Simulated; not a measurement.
# How long does CCSD(T) take for C2H8ClNSi2?

C2H8ClNSi2 (SMILES C=N[SiH](C)[SiH2]Cl) has 14 atoms, and is taken here as neutral and with spin multiplicity 1. A run at the CCSD(T)/def2-SVP level (136 basis functions) finished in 11 s, on 4 threads of an Arm Neoverse V2. Every run below took under a minute.

Neighbour distances include: Si–Cl 2.09 Å, Si–Si 2.35 Å, Si–N 1.76 Å, Si–C 1.87 Å. Single points, computed with an electronic-structure code. Each one ran with 4 threads of an Arm Neoverse V2.
- MP2 (def2-TZVPP, 331 functions; 18 frozen orbitals): 6.0 s; energy −1173.32063 hartree, correlation energy −0.96749 hartree
- CCSD(T) (def2-SVP, 136 functions; 18 frozen orbitals): 11 s; energy −1172.69520 hartree, correlation energy −0.86309 hartree

No cost ratio is given, since the runs differ in settings.

Another geometry was used too. Neighbour distances include: Si–Cl 2.03 Å, Si–Si 2.31 Å, Si–N 1.72 Å, Si–C 1.90 Å. Single point, run with an electronic-structure code. Settings: def2-SVP (136 functions); no search from other starts. r²SCAN-D4 took 1.6 s on 4 threads of an Arm Neoverse V2. Result: energy −1174.41327 hartree.

The CCSD(T)/def2-SVP run was launched with `dft run input.yaml --threads 4 --pin off --max-ram 7830MiB --events-out events.jsonl --progress --plain --runs-dir runs`.

Each time is the wall time of a single run on a shared host, where other jobs can slow it. The times of the program are those of a development build of December 2026. Unless noted, its times include a search for a lower state from other starts. The results hold for the settings shown, and need not be converged.
